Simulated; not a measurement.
What wPBEh and r²SCAN cost for C6H4N2

C6H4N2 (SMILES N#Cc1ccncc1) has 12 atoms, and is taken here as neutral and with spin multiplicity 3, which need not be its ground state. A run at the r²SCAN-D4/def2-SVP level (132 basis functions) finished in 3.9 s, on 2 threads of an Intel Xeon 6975P-C (Granite Rapids). Every run below took under a minute.

Neighbour distances: C–N 1.15 to 1.33 Å, C–C 1.39 to 1.43 Å, C–H 1.08 to 1.09 Å. Single point, run with an electronic-structure code. Settings: def2-SVPD (192 functions); unrestricted. wPBEh took 41 s on 2 threads of an AMD EPYC 7R13 (Zen 3). Result: energy −339.78431 hartree.

Another geometry was used too. Neighbour distances: C–N 1.15 to 1.32 Å, C–C 1.39 to 1.42 Å, C–H 1.08 Å. Single point, run with an electronic-structure code. Settings: def2-SVP (132 functions); unrestricted; no search from other starts. r²SCAN-D4 took 3.9 s on 2 threads of an Intel Xeon 6975P-C (Granite Rapids). Result: energy −339.94170 hartree.

The r²SCAN-D4/def2-SVP run was launched with:
    dft run input.yaml --threads 2 --pin off --max-ram 5220MiB --events-out events.jsonl --progress --plain --runs-dir runs

Each time is the wall time of a single run on a shared host, where other jobs can slow it. The times of the program are those of a development build of December 2026. Unless noted, its times include a search for a lower state from other starts. Results belong to these settings; their convergence is not shown here.
